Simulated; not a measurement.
# Timings for Si51: PBE, HSE06 and more

The system is a supercell of composition Si51 with a charge of +1 per cell. A run at the HSE06 level (51 atoms, 1×1×1 shifted k mesh) took 4.8 min, on 8 threads of an Arm Neoverse V1, building on an earlier run. Every run below took under five minutes.

Cell: 51 atoms, edges of 11.603 Å, angles of 60°, 21.66 Å³ per atom. Single points with forces, computed with an electronic-structure code. Settings: spin-polarised; total moment held. Hardware for each run: 8 threads of an Arm Neoverse V1.

| Method | Basis | k mesh | Gap (eV) | Largest force (eV/Å) | Net moment (μB) | Wall time | Notes |
| --- | --- | --- | --- | --- | --- | --- | --- |
| PBE | PAW (an earlier set), 420 eV | 2×2×2 shifted | 0.10 | 0.029 | 1.00 | 38 s | started from an earlier run; also populations, field gradients and analysis of states |
| r²SCAN | PAW (an earlier set), 500 eV | 2×2×2 shifted | 0.08 | 0.131 | 1.00 | 2.2 min |  |
| HSE06 | PAW (an earlier set), 420 eV | 1×1×1 shifted | – | 0.531 | – | 4.8 min | started from an earlier run; also populations, field gradients and analysis of states |

No ratio to PBE is drawn for r²SCAN or HSE06, since the runs differ in settings. At one k point in this cell, the results of HSE06 may be off.

The HSE06 run was launched with `dft run input.yaml --threads 8 --pin off --max-ram 19783MiB --backend cpu --events-out ev --progress --plain --runs-dir out`.

Times are wall-clock times, each measured once on a host shared with other jobs, which makes it rough. The program was a development build of December 2026, and later builds may differ in speed. With spin, its times can include a search for a lower state. Gaps lie between the cell's highest filled and lowest empty level on the k mesh. Results belong to these settings; their convergence is not shown here.
